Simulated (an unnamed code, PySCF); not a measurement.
# The cost of calculations on NiI2

NiI2 has 3 atoms, and is taken here as neutral and with spin multiplicity 3, which need not be its ground state. A run at the CCSD(T)/def2-SVP level (83 basis functions) needed 24 s in the unnamed code, on 4 threads of an Arm Neoverse V2, building on an earlier run.

Neighbour distances: Ni–I 2.38 Å. Single points, computed with the unnamed code. Settings: unrestricted; no search from other starts; core potential; started from an earlier run. Each one ran with 4 threads of an Arm Neoverse V2.

| Method | Basis | Energy (hartree) | Correlation energy (hartree) | Wall time | Notes |
| --- | --- | --- | --- | --- | --- |
| BLYP-D4 | def2-TZVP (145 functions) | −2103.84875 | – | 9.5 s |  |
| PBE-D4 | def2-TZVP (145 functions) | −2103.60088 | – | 29 s | also forces |
| B97M-V | def2-TZVP (145 functions) | −2103.49954 | – | 65 s |  |
| r²SCAN-D4 | def2-TZVP (145 functions) | −2104.07692 | – | 38 s |  |
| B3LYP-D4 | def2-TZVP (145 functions) | −2104.08616 | – | 25 s |  |
| PBE0-D4 | def2-TZVP (145 functions) | −2103.63551 | – | 25 s |  |
| r²SCAN0-D4 | def2-TZVP (145 functions) | −2103.97191 | – | 57 s |  |
| PBE-QIDH | def2-TZVP (145 functions) | −2103.12977 | – | 55 s | 13 frozen orbitals |
| MP2 | def2-TZVP (145 functions) | −2101.81929 | −1.51312 | 12 s | 13 frozen orbitals |
| RPA@PBE | def2-TZVP (145 functions) | −2102.18592 | −2.08767 | 29 s | 13 frozen orbitals |
| CCSD(T) | def2-SVP (83 functions) | −2100.65139 | −0.56660 | 24 s | 13 frozen orbitals |

No ratio to PBE-D4/def2-TZVP is drawn for the higher levels, since the runs differ in settings.

Another geometry was used too. Neighbour distances: Ni–I 2.33 Å. Single points with forces, run with PySCF 2.14.0. Settings: 3-21G (89 functions); unrestricted. Each one ran with 1 thread of an Arm Neoverse V1.

| Method | Energy (hartree) | Dipole (D) |
| --- | --- | --- |
| PBE | −15279.45010 | 0.01 |
| TPSS | −15280.12840 | 0.01 |
| HF | −15274.10754 | 0.02 |
| B3LYP | −15280.95394 | 0.01 |

The CCSD(T)/def2-SVP run was launched with `dft run in.yaml --threads 4 --pin off --events-out ev --progress --plain --max-ram 3916MiB`.

Each time is the wall time of a single run on a host shared with other jobs, which makes it rough. The unnamed code was a development build of December 2026, and later builds may differ in speed. Results belong to these settings; their convergence is not shown here.
